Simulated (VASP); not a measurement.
What PBE and r²SCAN cost for ZrGeO3

The system is a crystal of composition ZrGeO3. A run at the r²SCAN level (5 atoms, 5×5×5 k mesh) took 52 s in VASP, with 1 MPI rank on an Intel Xeon. Every run below took under five minutes.

Starting cell: 5 atoms, space group Pm-3m, edges of 4.128 Å, angles of 90°, 14.07 Å³ per atom. Relaxation of cell and atoms, run with VASP 6.6.1. Settings: plane waves to 600 eV with PAW (Ge_d, O, Zr_sv); an 8×8×8 k mesh; no spin polarisation. PBE took 99 s with 1 MPI rank on an Intel Xeon Platinum 8488C (Sapphire Rapids). Result: relaxed volume 14.09 Å³/atom, gap 1.37 eV.

Another cell: 5 atoms, space group Pm-3m, edges of 3.778 Å, angles of 90°, 10.78 Å³ per atom. Single point, run with VASP 6.6.1. Settings: plane waves to 660 eV with PAW (Ge_d, O, Zr_sv); a 5×5×5 k mesh; no spin polarisation. r²SCAN took 52 s with 1 MPI rank on an Intel Xeon. Result: no gap, pressure 3.8 GPa.

The time of r²SCAN includes a first step with PBE, which took 13 s.

Each step of the r²SCAN run was launched with:
    mpirun -np 1 vasp_std > vasp.out

Times are wall-clock times, each measured once on a shared host, where other jobs can slow it. Gaps are read on the k mesh, which can miss the band edges. Results belong to these settings; their convergence is not shown here.
